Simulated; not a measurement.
How long does r²SCAN take for PdGa2Te2?

The system is a crystal of composition PdGa2Te2. A run at the r²SCAN level (5 atoms, 12×12×4 k mesh) needed 33 s, on 1 thread of an Intel Xeon Platinum 8488C (Sapphire Rapids). Every run below took under five minutes.

Cell: 5 atoms, space group P-3m1, edges of 4.475, 4.475 and 7.725 Å, angles of 90°, 90° and 120°, 26.79 Å³ per atom. Single points with forces and stress, computed with an electronic-structure code. Settings: a 12×12×4 k mesh; no spin polarisation. Hardware for each run: 1 thread of an Intel Xeon Platinum 8488C (Sapphire Rapids).

Method  Basis        Gap (eV)  Pressure (GPa)  Largest force (eV/Å)  Wall time  Notes
PBE     PAW, 420 eV  none      0.0             0.002                 87 s       also bands on a path, DOS, Bader charges, populations and fields on a grid
r²SCAN  PAW, 500 eV  none      −1.7            0.186                 33 s

No cost ratio is given, since the runs differ in settings.

The r²SCAN run was launched with:
    dft run input.yaml --threads 1 --pin off --max-ram 2560MiB --backend cpu --events-out ev --progress --plain --runs-dir out

Times are wall-clock times, each measured once on a shared host, where other jobs can slow it. The program was a development build of December 2026, and later builds may differ in speed. The results hold for the settings shown, and need not be converged.
